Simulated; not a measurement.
# Timings for Ge19PH36: PBE, MP2 and more

Ge19PH36 has 56 atoms, and is taken here as neutral and with spin multiplicity 2. A run at the MP2/def2-SVP level (806 basis functions) finished in 24 s, on one NVIDIA H100 GPU and 11 threads of an AMD EPYC 7R13 (Zen 3), building on an earlier run. Every run below took under a minute.

Neighbour distances: Ge–Ge 2.44 to 2.46 Å, Ge–P 2.36 Å, Ge–H 1.55 to 1.57 Å, P–H 1.44 Å. Single points, run with an electronic-structure code. Settings: unrestricted; no search from other starts. Hardware for each run: one NVIDIA H100 GPU and 11 threads of an AMD EPYC 7R13 (Zen 3).

| Method | Basis | Energy (hartree) | Correlation energy (hartree) | Dipole (D) | Wall time | Notes |
| --- | --- | --- | --- | --- | --- | --- |
| PBE-D4 | def2-TZVP (1165 functions) | −39820.20939 | – | 0.69 | 9.0 s | density fitting; started from an earlier run; also forces |
| r²SCAN-D4 | def2-TZVP (1165 functions) | −39826.16834 | – | – | 9.5 s | density fitting; started from an earlier run |
| HF | 6-31G (598 functions) | −39787.15067 | – | – | 8.0 s | density fitting |
| B3LYP-D4 | 6-31G (598 functions) | −39820.54014 | – | – | 8.0 s | density fitting |
| PBE0-D4 | def2-TZVP (1165 functions) | −39821.30550 | – | 0.74 | 27 s | density fitting; started from an earlier run; also forces |
| r²SCAN0-D4 | def2-TZVP (1165 functions) | −39825.82123 | – | – | 23 s | density fitting; started from an earlier run |
| MP2 | def2-SVP (806 functions) | −39793.28552 | −4.56086 | – | 24 s | 176 frozen orbitals; started from an earlier run |

No ratio to PBE-D4/def2-TZVP is drawn for the higher levels, because of different settings or a start from an earlier run.

The MP2/def2-SVP run was launched with `dft run in.yaml --threads 11 --pin off --events-out ev --progress --plain --max-ram 110592MiB --backend cuda --devices 0, --max-vram 75GiB`.

Each time is the wall time of a single run on a host shared with other jobs, which makes it rough. The times of the program are those of a development build of December 2026. Results belong to these settings; their convergence is not shown here.
